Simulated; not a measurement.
Timings for C3H5FS: PBE, CCSD(T) and more

C3H5FS (SMILES C=CC(F)S) has 10 atoms, and is taken here as neutral and with spin multiplicity 1. A run at the CCSD(T)/def2-TZVPP level (236 basis functions) finished in 59 s, on 4 threads of an Intel Xeon Platinum 8488C (Sapphire Rapids). Every run below took under five minutes.

Neighbour distances include: C–S 1.81 Å, C–F 1.37 Å, C–C 1.32 to 1.49 Å, S–H 1.34 Å. Single points, run with an electronic-structure code. Hardware for each run: 4 threads of an Intel Xeon Platinum 8488C (Sapphire Rapids).

Method     Basis                       Energy (hartree)  Correlation energy (hartree)  HOMO–LUMO gap (eV)  Dipole (D)  Wall time  Notes
PBE-D4     def2-TZVPP (236 functions)  −615.01629        –                             4.83                1.56        1.5 s      also forces
r²SCAN-D4  def2-TZVPP (236 functions)  −615.29354        –                             5.30                1.65        2.3 s      also forces
PBE0-D4    def2-TZVPP (236 functions)  −615.06024        –                             7.07                –           2.5 s
ωB97M-V    def2-TZVPP (236 functions)  −615.32945        –                             11.40               1.67        4.5 s      also forces
ωB97X-V    def2-TZVPP (236 functions)  −615.30447        –                             11.69               –           3.2 s
B2PLYP     def2-TZVPP (236 functions)  −615.14370        –                             –                   –           4.0 s      9 frozen orbitals
MP2        def2-QZVPP (448 functions)  −614.56192        −0.98772                      –                   –           16 s       9 frozen orbitals
CCSD(T)    def2-TZVPP (236 functions)  −614.55114        −0.99773                      –                   –           59 s       9 frozen orbitals

With matching settings and hardware, r²SCAN-D4/def2-TZVPP took about 1.6 times as long as PBE-D4/def2-TZVPP, and ωB97M-V/def2-TZVPP about 3.1 times. No ratio to PBE-D4/def2-TZVPP is drawn for the other higher levels, since the runs differ in settings.

The CCSD(T)/def2-TZVPP run was launched with:
    dft run in.yaml --threads 4 --pin off --events-out ev --progress --plain --max-ram 10444MiB

Times are wall-clock times, each measured once on a shared host, where other jobs can slow it. The program was a development build of December 2026, and later builds may differ in speed. Unless noted, its times include a search for a lower state from other starts. The results hold for the settings shown, and need not be converged.
